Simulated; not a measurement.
Timings for C4H10Ga: PBE, CCSD(T) and more

C4H10Ga has 15 atoms, and is taken here as neutral and with spin multiplicity 2. A run at the CCSD(T)/def2-TZVP level (219 basis functions) needed 4.6 min, on 8 threads of an Intel Xeon Platinum 8259CL (Cascade Lake). Every run below took under five minutes.

Neighbour distances: Ga–C 2.02 Å, C–C 1.53 Å, C–H 1.10 to 1.11 Å. Single points, run with an electronic-structure code. Settings: unrestricted. Each one ran with 8 threads of an Intel Xeon Platinum 8259CL (Cascade Lake).

Method     Basis                      Energy (hartree)  Dipole (D)  Wall time  Notes
LDA        def2-TZVPP                 −2078.75945       0.80        2.8 s      also forces
PBE-D4     def2-TZVPP                 −2082.80221       0.72        5.2 s      also forces
B97M-V     def2-TZVPP                 −2082.94451       0.56        13 s       also forces
r²SCAN-D4  def2-TZVPP                 −2083.20384       0.65        6.5 s      also forces
B3LYP-D4   def2-TZVPP                 −2083.39433       0.55        7.2 s      also forces
PBE0-D4    def2-TZVPP                 −2082.87072       0.59        7.6 s      also forces
ωB97M-V    def2-TZVPP                 −2083.10632       0.44        17 s       also forces
B2PLYP     def2-TZVPP                 −2082.78965       –           8.1 s
MP2        def2-TZVPP                 −2081.48329       –           8.5 s
CCSD(T)    def2-TZVP (219 functions)  −2081.54112       –           4.6 min

No ratio to PBE-D4/def2-TZVPP is drawn for the higher levels, because of different settings or searches for a lower state.

The CCSD(T)/def2-TZVP run was launched with:
    dft run input.yaml --threads 8 --pin off --max-ram 18432MiB --backend cpu --events-out ev --progress --plain --runs-dir out

Each time is the wall time of a single run on a shared host, where other jobs can slow it. The program was a development build of December 2026, and later builds may differ in speed. Unless noted, its times include a search for a lower state from other starts. Results belong to these settings; their convergence is not shown here.
